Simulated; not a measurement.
# Li4V2GeSiO10 at 2 levels of theory: results, times and hardware

The system is a crystal of composition Li4V2GeSiO10. A run at the r²SCAN level (18 atoms, 5×5×7 k mesh) needed 1.9 min, on 1 thread of an Arm Neoverse V1. Every run below took under five minutes.

Cell: 18 atoms, space group P-4m2, edges of 6.514, 6.514 and 4.574 Å, angles of 90°, 10.78 Å³ per atom. Single points with forces, stress, populations and field gradients, computed with an electronic-structure code. Settings: a 5×5×7 k mesh; no spin polarisation. Each run used 1 thread of an Arm Neoverse V1.

| Method | Basis | Gap (eV) | Pressure (GPa) | Largest force (eV/Å) | Wall time |
| --- | --- | --- | --- | --- | --- |
| PBE | PAW, 420 eV | none | −3.1 | 1.399 | 68 s |
| r²SCAN | PAW, 500 eV | none | −8.2 | 1.786 | 1.9 min |

No cost ratio is given, since the runs differ in settings. The forces show that the atoms are well away from equilibrium.

The r²SCAN run was launched with `dft run input.yaml --threads 1 --pin off --max-ram 2560MiB --backend cpu --events-out ev --progress --plain --runs-dir out`.

Each time is the wall time of a single run on a shared host, where other jobs can slow it. The program was a development build of December 2026, and later builds may differ in speed. The results hold for the settings shown, and need not be converged.
